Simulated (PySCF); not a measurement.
Timings for C5H6F2O: revPBE and PBE0

C5H6F2O (SMILES C=CC=COC(F)F) has 14 atoms, and is taken here as neutral and with spin multiplicity 1. An NMR calculation at the PBE0 level (246 basis functions) finished in 44 s in PySCF, on 1 thread of an Intel Xeon Platinum 8488C (Sapphire Rapids).

Neighbour distances: C–F 1.34 to 1.36 Å, C–O 1.34 to 1.38 Å, C–C 1.33 to 1.44 Å, C–H 1.08 to 1.11 Å. NMR calculations, computed with PySCF 2.14.0 (with in-house routines). Settings: density fitting. Hardware for each run: 1 thread of an Intel Xeon Platinum 8488C (Sapphire Rapids).

Method  Basis                        Mean C shielding (ppm)  Mean H shielding (ppm)  HOMO–LUMO gap (eV)  Wall time  Notes
revPBE  pcSseg-1 (166 functions)     54.5                    25.56                   3.87                17 s       continuum solvent, chloroform
PBE0    Sadlej pVTZ (246 functions)  66.8                    25.64                   5.70                44 s

No cost ratio is given, since the runs differ in settings.

Each time is the wall time of a single run on a shared host, where other jobs can slow it. Results belong to these settings; their convergence is not shown here.
